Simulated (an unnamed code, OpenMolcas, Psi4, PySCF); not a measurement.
What PBE and CCSD(T) cost for CH2BCl

CH2BCl (SMILES B[C]Cl) has 5 atoms, and is taken here as neutral and with spin multiplicity 3, which need not be its ground state. A run at the CCSD(T)/6-31G** level (56 basis functions) finished in PySCF, on 1 thread of an Intel Xeon Platinum 8259CL (Cascade Lake).

Neighbour distances: C–Cl 1.63 Å, B–C 1.47 Å, B–H 1.17 to 1.18 Å. Single points, run with the unnamed code. Settings: STO-3G (21 functions); unrestricted. Hardware for each run: 1 thread of an Arm Neoverse V2.

Method    Energy (hartree)  Correlation energy (hartree)  Wall time  Notes
PBE       −518.10423        –                             1.5 s
SVWN5     −516.20874        –                             0.88 s
r²SCAN    −518.36635        –                             3.9 s
HF        −517.40100        –                             0.12 s
B3LYP     −518.40468        –                             1.7 s
PBE0      −518.19390        –                             1.6 s
ωB97M-V   −518.43684        –                             20 s
B2PLYP    −518.13141        –                             1.6 s      7 frozen orbitals
MP2       −517.46558        −0.06458                      0.12 s     7 frozen orbitals
RPA@PBE   −517.54939        −0.17426                      1.7 s      7 frozen orbitals
CCSD(T)   −517.49285        −0.09186                      0.24 s     7 frozen orbitals
CCSDT     −517.49350        −0.09250                      0.92 s     7 frozen orbitals
CCSDT(Q)  −517.49352        −0.09253                      1.3 s      7 frozen orbitals
CCSDTQ    −517.49351        −0.09252                      58 s       7 frozen orbitals
full CI   −517.49349        –                             47 s       7 frozen orbitals

No ratio to PBE is drawn for the higher levels, because of different settings or searches for a lower state. CCSDTQ lies 0.66 millihartree below CCSD(T).

The geometry is the same as above. Single points, run with Psi4 1.11. Settings: aug-cc-pVDZ (91 functions); unrestricted.

Method   Energy (hartree)  Correlation energy (hartree)  Dipole (D)  Hardware                                             Notes
SVWN5    −522.08025        –                             1.07        1 thread, Intel Xeon 6975P-C (Granite Rapids)
r²SCAN   −524.16467        –                             0.76        1 thread, Intel Xeon 6975P-C (Granite Rapids)        also forces
ωB97X-V  −524.14251        –                             0.68        1 thread, Intel Xeon 6975P-C (Granite Rapids)
B2PLYP   −524.01400        –                             –           1 thread, Intel Xeon Platinum 8259CL (Cascade Lake)  7 frozen orbitals; density fitting for correlation
MP3      −523.47773        −0.35205                      –           1 thread, Intel Xeon 6975P-C (Granite Rapids)        7 frozen orbitals

No ratio to SVWN5 is drawn for the higher levels, because of different hardware or settings or possibly different loads on the hosts.

The geometry is the same as above. Single points, run with PySCF 2.14.0. Settings: unrestricted.

Method   Basis                    Energy (hartree)  Correlation energy (hartree)  Dipole (D)  Hardware                                             Notes
PBE      cc-pVTZ (122 functions)  −523.96773        –                             1.08        1 thread, Arm Neoverse V1
r²SCAN   6-31G** (56 functions)   −524.13252        –                             0.72        1 thread, Intel Xeon Platinum 8259CL (Cascade Lake)  also forces
HF       def2-SVP (56 functions)  −522.91712        –                             0.09        1 thread, Intel Xeon Platinum 8259CL (Cascade Lake)  also forces
PBE0     def2-SVP (56 functions)  −523.79040        –                             0.94        1 thread, Intel Xeon Platinum 8259CL (Cascade Lake)  also forces
MP2      pcseg-1 (56 functions)   −523.35610        −0.29625                      –           1 thread, Intel Xeon Platinum 8259CL (Cascade Lake)  7 frozen orbitals; also forces
CCSD(T)  6-31G** (56 functions)   −523.44061        −0.34379                      –           1 thread, Intel Xeon Platinum 8259CL (Cascade Lake)  7 frozen orbitals

No ratio to PBE/cc-pVTZ is drawn for the higher levels, since the runs differ in hardware and settings.

The geometry is the same as above. Single points, run with OpenMolcas 26.06. Hardware for each run: 1 thread of an Arm Neoverse V1.

Method   Basis                            Energy (hartree)  Dipole (D)  Notes
SVWN5    6-311++G(2d,2p) (109 functions)  −522.11070        –           unrestricted
r²SCAN   6-31G** (56 functions)           −524.13253        0.72        unrestricted; also forces
HF       def2-SVP (56 functions)          −522.91712        0.09        unrestricted; also forces
PBE0     def2-SVP (56 functions)          −523.79039        0.94        unrestricted; also forces
CCSD(T)  6-31G** (56 functions)           −523.44065        –           7 frozen orbitals; restricted open-shell

The CCSD(T)/6-31G** (PySCF) run was launched with:
    OMP_NUM_THREADS=1 python input.py

Each time is the wall time of a single run on a shared host, where other jobs can slow it. The unnamed code was a development build of December 2026, and later builds may differ in speed. Unless noted, its times include a search for a lower state from other starts. The results hold for the settings shown, and need not be converged.
